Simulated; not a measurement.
# Timings for InSi2H3Cl: HF and r²SCAN

InSi2H3Cl has 7 atoms, and is taken here with a charge of +1 and with spin multiplicity 3, which need not be its ground state. A run at the r²SCAN-D4/def2-SVP level (95 basis functions) needed 4.8 s, on 1 thread of an Intel Xeon Platinum 8488C (Sapphire Rapids). Every run below took under ten seconds.

Neighbour distances include: In–Cl 2.70 Å, In–Si 3.13 Å, Si–Cl 2.25 Å, Si–Si 2.44 Å. Single points, run with an electronic-structure code. Settings: unrestricted. Each one ran with 1 thread of an Intel Xeon Platinum 8488C (Sapphire Rapids).

| Method | Basis | Energy (hartree) | Wall time | Notes |
| --- | --- | --- | --- | --- |
| r²SCAN-D4 | def2-SVP (95 functions) | −1230.52361 | 4.8 s | no search from other starts; core potential |
| HF | STO-3G (57 functions) | −6710.26356 | 3.6 s |  |

No cost ratio is given, since the runs differ in settings.

The r²SCAN-D4/def2-SVP run was launched with `dft run input.yaml --threads 1 --pin off --max-ram 2610MiB --events-out events.jsonl --progress --plain --runs-dir runs`.

Times are wall-clock times, each measured once on a shared host, where other jobs can slow it. The program was a development build of December 2026, and later builds may differ in speed. Unless noted, its times include a search for a lower state from other starts. The results hold for the settings shown, and need not be converged.
